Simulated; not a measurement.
CdSi15C16H: results and run times by method

The system is a supercell of composition CdSi15C16H with a charge of +1 per cell. A run at the HSE06 level (33 atoms, 1×1×1 shifted k mesh) finished in 15 s, on 8 threads of an Arm Neoverse V2, building on an earlier run. Every run below took under a minute.

Cell: 33 atoms, edges of 6.188, 6.188 and 10.129 Å, angles of 90°, 90° and 120°, 10.18 Å³ per atom. Single points with forces, computed with an electronic-structure code. Settings: a 1×1×1 shifted k mesh; no spin polarisation. Hardware for each run: 8 threads of an Arm Neoverse V2.

Method  Basis                         Gap (eV)  Largest force (eV/Å)  Wall time  Notes
LDA     PAW (an earlier set), 420 eV  0.44      0.378                 1.6 s
PBE     PAW (an earlier set), 550 eV  0.45      0.012                 2.2 s
r²SCAN  PAW (an earlier set), 500 eV  0.50      0.355                 3.2 s
HSE06   PAW (an earlier set), 420 eV  –         0.240                 15 s       started from an earlier run; also populations and analysis of states

No ratio to PBE is drawn for r²SCAN or HSE06, since the runs differ in settings. At one k point in this cell, the results of HSE06 may be off.

The HSE06 run was launched with:
    dft run input.yaml --threads 8 --pin off --max-ram 19783MiB --backend cpu --events-out ev --progress --plain --runs-dir out

Times are wall-clock times, each measured once on a host shared with other jobs, which makes it rough. The times of the program are those of a development build of December 2026. Gaps lie between the cell's highest filled and lowest empty level on the k mesh. The 1×1×1 mesh is coarse, and a denser one would cost more. The results hold for the settings shown, and need not be converged.
